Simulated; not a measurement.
# The cost of calculations on FeAu2

The system is a crystal of composition FeAu2. A relaxation of cell and atoms at the r²SCAN level (3 atoms, 12×12×12 k mesh) needed 22 min, on 1 thread of an Arm Neoverse V1.

Starting cell: 3 atoms, space group P6/mmm, edges of 4.257, 4.257 and 3.697 Å, angles of 90°, 90° and 120°, 19.34 Å³ per atom. Relaxation of cell and atoms, run with an electronic-structure code. Further output: populations. Settings: plane waves to 500 eV with PAW; a 12×12×12 k mesh; spin-polarised. r²SCAN took 22 min on 1 thread of an Arm Neoverse V1. Result: relaxed volume 16.47 Å³/atom, no gap, net moment 3.32 μB.

Starting cell: 3 atoms, space group P6/mmm, edges of 4.675, 4.675 and 2.661 Å, angles of 90°, 90° and 120°, 16.79 Å³ per atom. Relaxation of cell and atoms, computed with an electronic-structure code. Further output: populations. Settings: plane waves to 420 eV with PAW; a 6×6×6 k mesh; spin-polarised. PBE took 13 s on 1 thread of an Intel Xeon 6975P-C (Granite Rapids). Result: relaxed volume 16.84 Å³/atom, no gap, net moment 3.20 μB.

The r²SCAN run was launched with `dft run input.yaml --threads 1 --pin off --max-ram 2560MiB --backend cpu --events-out ev --progress --plain --runs-dir out`.

Times are wall-clock times, each measured once on a host shared with other jobs, which makes it rough. The program was a development build of December 2026, and later builds may differ in speed. With spin, its times can include a search for a lower state. Some runs may not have reached the lowest state. The results hold for the settings shown, and need not be converged.
